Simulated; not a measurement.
# What PBE and CCSD(T) cost for CH8AlNS

CH8AlNS has 12 atoms, and is taken here as neutral and with spin multiplicity 1. A run at the CCSD(T)/def2-TZVPP level (258 basis functions) took 1.8 min, on 4 threads of an Arm Neoverse V1. Every run below took under five minutes.

Neighbour distances include: Al–S 2.24 Å, Al–N 2.04 Å, C–N 1.47 Å, S–H 1.34 Å. The geometry need not be a minimum. Single points, run with an electronic-structure code. Hardware for each run: 4 threads of an Arm Neoverse V1.

| Method | Basis | Energy (hartree) | Correlation energy (hartree) | HOMO–LUMO gap (eV) | Wall time | Notes |
| --- | --- | --- | --- | --- | --- | --- |
| BLYP-D4 | def2-TZVPP (258 functions) | −738.37592 | – | – | 2.0 s |  |
| PBE-D4 | def2-TZVPP (258 functions) | −737.97562 | – | – | 2.0 s |  |
| B97M-V | def2-TZVPP (258 functions) | −738.25326 | – | – | 9.5 s |  |
| r²SCAN-D4 | def2-TZVPP (258 functions) | −738.30322 | – | – | 4.0 s |  |
| HF | STO-3G (36 functions) | −728.03315 | – | – | 0.10 s |  |
| B3LYP-D4 | def2-TZVPP (258 functions) | −738.47919 | – | – | 2.6 s |  |
| PBE0-D4 | def2-TZVPP (258 functions) | −738.04949 | – | 6.76 | 3.0 s |  |
| ωB97M-V | def2-TZVPP (258 functions) | −738.31468 | – | – | 8.5 s |  |
| B2PLYP | def2-TZVPP (258 functions) | −738.08186 | – | – | 5.5 s | 12 frozen orbitals |
| MP2 | def2-QZVPP (494 functions) | −737.29845 | −0.72508 | – | 21 s | 12 frozen orbitals |
| RPA@PBE | def2-TZVPP (258 functions) | −737.67871 | −1.17650 | – | 4.9 s | 12 frozen orbitals |
| CCSD(T) | def2-TZVPP (258 functions) | −737.31006 | −0.76004 | – | 1.8 min | 12 frozen orbitals |

At the same numerical settings on the same kind of machine, B2PLYP/def2-TZVPP took about 2.7 times as long as PBE-D4/def2-TZVPP, RPA@PBE/def2-TZVPP about 2.4 times and CCSD(T)/def2-TZVPP about 53 times. No ratio to PBE-D4/def2-TZVPP is drawn for MP2/def2-QZVPP, since the runs differ in settings.

The CCSD(T)/def2-TZVPP run was launched with `dft run in.yaml --threads 4 --pin off --events-out ev --progress --plain --max-ram 9574MiB`.

Each time is the wall time of a single run on a host shared with other jobs, which makes it rough. The times of the program are those of a development build of December 2026. Unless noted, its times include a search for a lower state from other starts. Results belong to these settings; their convergence is not shown here.
